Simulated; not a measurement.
# The cost of calculations on C2H5AlGe

C2H5AlGe has 9 atoms, and is taken here as neutral and with spin multiplicity 1. A run at the r²SCAN-D4/def2-SVP level (103 basis functions) needed 3.3 s, on 2 threads of an Intel Xeon at 2.5 GHz (Skylake/Cascade Lake).

Neighbour distances include: Al–Ge 2.63 Å, Ge–C 1.87 Å, Al–C 2.12 Å, C–C 1.33 Å. Single points, computed with an electronic-structure code. Hardware for each run: 2 threads of an Intel Xeon at 2.5 GHz (Skylake/Cascade Lake).

| Method | Basis | Energy (hartree) | HOMO–LUMO gap (eV) | Wall time | Notes |
| --- | --- | --- | --- | --- | --- |
| r²SCAN-D4 | def2-SVP (103 functions) | −2398.08469 | 2.47 | 3.3 s | no search from other starts |
| HF | STO-3G (42 functions) | −2368.32350 | – | 0.63 s |  |

No cost ratio is given, since the runs differ in settings.

The r²SCAN-D4/def2-SVP run was launched with `dft run input.yaml --threads 2 --pin off --max-ram 4350MiB --events-out events.jsonl --progress --plain --runs-dir runs`.

Each time is the wall time of a single run on a shared host, where other jobs can slow it. The program was a development build of December 2026, and later builds may differ in speed. Unless noted, its times include a search for a lower state from other starts. The results hold for the settings shown, and need not be converged.
